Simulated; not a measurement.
What PBE and CCSD(T) cost for CH3NTe

CH3NTe has 6 atoms, and is taken here as neutral and with spin multiplicity 1. A run at the CCSD(T)/def2-TZVPP level (154 basis functions) took 42 s, on 2 threads of an Arm Neoverse V2. Every run below took under a minute.

Neighbour distances include: C–Te 2.11 Å, C–N 1.26 Å, Te–H 1.66 Å, N–H 1.02 Å. Single points, run with an electronic-structure code. Settings: def2-TZVPP (154 functions); core potential. Each one ran with 2 threads of an Arm Neoverse V2.

Method     Energy (hartree)  Correlation energy (hartree)  HOMO–LUMO gap (eV)  Wall time  Notes
PBE-D4     −362.57078        –                             –                   1.5 s
r²SCAN-D4  −362.73833        –                             –                   3.4 s
B3LYP-D4   −362.78829        –                             –                   2.1 s
PBE0-D4    −362.58845        –                             5.66                2.1 s
ωB97M-V    −362.61762        –                             –                   7.0 s
CCSD(T)    −361.91542        −0.85223                      –                   42 s       6 frozen orbitals

On like hardware and at like settings, r²SCAN-D4 took about 2.2 times as long as PBE-D4, ωB97M-V about 4.7 times and CCSD(T) about 28 times.

The CCSD(T) run was launched with:
    dft run in.yaml --threads 2 --pin off --events-out ev --progress --plain --max-ram 4352MiB

Each time is the wall time of a single run on a host shared with other jobs, which makes it rough. The program was a development build of December 2026, and later builds may differ in speed. Unless noted, its times include a search for a lower state from other starts. Results belong to these settings; their convergence is not shown here.
